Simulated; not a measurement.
# What PBE and CCSD(T) cost for C2HClSi

C2HClSi has 5 atoms, and is taken here as neutral and with spin multiplicity 1. A run at the CCSD(T)/def2-TZVPP level (160 basis functions) needed 20 s, on 2 threads of an Arm Neoverse V2.

Neighbour distances: C–Cl 1.73 Å, Si–C 1.68 Å, C–C 1.31 Å, C–H 1.09 Å. Single points, run with an electronic-structure code. Settings: def2-TZVPP (160 functions). Each run used 2 threads of an Arm Neoverse V2.
- PBE-D4: 1.4 s; energy −826.02195 hartree
- r²SCAN-D4: 3.4 s; energy −826.34034 hartree
- B3LYP-D4: 2.1 s; energy −826.48980 hartree
- PBE0-D4: 2.1 s; energy −826.07805 hartree, HOMO–LUMO gap 3.41 eV
- ωB97M-V: 6.5 s; energy −826.37715 hartree
- CCSD(T) (12 frozen orbitals): 20 s; energy −825.33611 hartree, correlation energy −0.65616 hartree

At the same numerical settings on the same kind of machine, r²SCAN-D4 took about 2.3 times as long as PBE-D4, ωB97M-V about 4.5 times and CCSD(T) about 13 times.

The CCSD(T) run was launched with `dft run in.yaml --threads 2 --pin off --events-out ev --progress --plain --max-ram 4352MiB`.

Times are wall-clock times, each measured once on a host shared with other jobs, which makes it rough. The times of the program are those of a development build of December 2026. Unless noted, its times include a search for a lower state from other starts. The results hold for the settings shown, and need not be converged.
